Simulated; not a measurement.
# What PBE and CCSDTQ cost for SiAsH

SiAsH has 3 atoms, and is taken here as neutral and with spin multiplicity 5, which need not be its ground state. A run at the CCSDTQ/cc-pVDZ level (50 basis functions) needed 26 s, on one NVIDIA H100 GPU and 2 threads of an AMD EPYC 7R13 (Zen 3). Every run below took under a minute.

Neighbour distances: Si–As 2.20 Å, Si–H 1.51 Å. Single points, run with an electronic-structure code. Settings: unrestricted.

| Method | Basis | Energy (hartree) | Correlation energy (hartree) | Wall time | Hardware | Notes |
| --- | --- | --- | --- | --- | --- | --- |
| BLYP | cc-pVDZ (50 functions) | −2525.82335 | – | 1.1 s | 1 thread, AMD EPYC 7R13 (Zen 3) |  |
| PBE | cc-pVDZ (50 functions) | −2525.29741 | – | 1.1 s | 1 thread, AMD EPYC 7R13 (Zen 3) |  |
| r²SCAN | cc-pVDZ (50 functions) | −2525.75068 | – | 2.5 s | 1 thread, AMD EPYC 7R13 (Zen 3) |  |
| HF | cc-pVDZ (50 functions) | −2523.59193 | – | 0.70 s | 1 thread, AMD EPYC 7R13 (Zen 3) |  |
| B3LYP | cc-pVDZ (50 functions) | −2525.84003 | – | 1.5 s | 1 thread, AMD EPYC 7R13 (Zen 3) |  |
| PBE0 | cc-pVDZ (50 functions) | −2525.39481 | – | 1.6 s | 1 thread, AMD EPYC 7R13 (Zen 3) |  |
| ωB97M-V | cc-pVDZ (50 functions) | −2525.63238 | – | 6.0 s | 1 thread, AMD EPYC 7R13 (Zen 3) |  |
| B2PLYP | cc-pVDZ (50 functions) | −2525.23451 | – | 1.6 s | 1 thread, AMD EPYC 7R13 (Zen 3) | 19 frozen orbitals |
| RPA@PBE | cc-pVDZ (50 functions) | −2523.83598 | −0.26772 | 1.3 s | 1 thread, AMD EPYC 7R13 (Zen 3) | 19 frozen orbitals |
| CCSD(T) | cc-pVDZ (50 functions) | −2523.75439 | −0.16246 | 2.2 s | 1 thread, AMD EPYC 7R13 (Zen 3) | 19 frozen orbitals |
| CCSD(T) | cc-pVTZ (91 functions) | −2523.88055 | −0.20431 | 6.5 s | 1 thread, AMD EPYC 7R13 (Zen 3) | 19 frozen orbitals |
| CCSDT(Q) | cc-pVDZ (50 functions) | −2523.75565 | −0.16371 | 11 s | 1 thread, AMD EPYC 7R13 (Zen 3) | 19 frozen orbitals |
| CCSDTQ | cc-pVDZ (50 functions) | −2523.75567 | −0.16374 | 26 s | 1 × NVIDIA H100 + 2 threads, AMD EPYC 7R13 (Zen 3) | 19 frozen orbitals |

No ratio to PBE/cc-pVDZ is drawn for the higher levels, because of different hardware or settings or searches for a lower state. CCSDTQ/cc-pVDZ lies 1.28 millihartree below CCSD(T)/cc-pVDZ.

The CCSDTQ/cc-pVDZ run was launched with `dft run in.yaml --threads 2 --pin off --events-out ev --progress --plain --max-ram 24576MiB --backend cuda --devices 0, --max-vram 18GiB`.

Times are wall-clock times, each measured once on a host shared with other jobs, which makes it rough. Other jobs may have used the GPU too. The times of the program are those of a development build of December 2026. Unless noted, its times include a search for a lower state from other starts. Results belong to these settings; their convergence is not shown here.
